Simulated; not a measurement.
# CH6BNaOSi: results and run times by method

CH6BNaOSi has 11 atoms, and is taken here as neutral and with spin multiplicity 1. A run at the r²SCAN-D4/def2-SVP level (105 basis functions) needed 2.6 s, on 2 threads of an Arm Neoverse V1. Every run below took under ten seconds.

Neighbour distances include: Na–Si 2.74 Å, Si–O 1.54 Å, B–Si 1.98 Å, Na–O 1.97 Å. Single points, run with an electronic-structure code. Each one ran with 2 threads of an Arm Neoverse V1.
- r²SCAN-D4 (def2-SVP, 105 functions; no search from other starts): 2.6 s; energy −593.22162 hartree
- HF (STO-3G, 39 functions): 0.18 s; energy −584.59911 hartree

No ratio is drawn from the two times, since the runs differ in settings.

The r²SCAN-D4/def2-SVP run was launched with `dft run input.yaml --threads 2 --pin off --max-ram 4350MiB --events-out events.jsonl --progress --plain --runs-dir runs`.

Each time is the wall time of a single run on a host shared with other jobs, which makes it rough. The program was a development build of December 2026, and later builds may differ in speed. Unless noted, its times include a search for a lower state from other starts. The results hold for the settings shown, and need not be converged.
